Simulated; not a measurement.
# YOs2 at 2 levels of theory: results, times and hardware

The system is a crystal of composition YOs2. A relaxation of cell and atoms at the r²SCAN level (12 atoms, 9×9×4 k mesh) took 87 s, on 4 threads of an Arm Neoverse V2. Every run below took under ten minutes.

Starting cell: 12 atoms, space group P6_3/mmc, edges of 5.278, 5.278 and 8.931 Å, angles of 90°, 90° and 120°, 17.95 Å³ per atom. Relaxations of cell and atoms, computed with an electronic-structure code. Settings: no spin polarisation.

| Method | Basis | k mesh | Relaxed volume (Å³/atom) | Gap (eV) | Wall time | Hardware |
| --- | --- | --- | --- | --- | --- | --- |
| PBE | PAW, 420 eV | 12×12×4 | 18.11 | none | 5.9 min | 1 thread, Arm Neoverse V1 |
| r²SCAN | PAW, 500 eV | 9×9×4 | 17.88 | none | 87 s | 4 threads, Arm Neoverse V2 |

No ratio is drawn from the two times, since the runs differ in hardware and settings.

The r²SCAN run was launched with `dft run input.yaml --threads 4 --pin off --max-ram 8192MiB --backend cpu --events-out ev --progress --plain --runs-dir out`.

Each time is the wall time of a single run on a host shared with other jobs, which makes it rough. The times of the program are those of a development build of December 2026. Results belong to these settings; their convergence is not shown here.
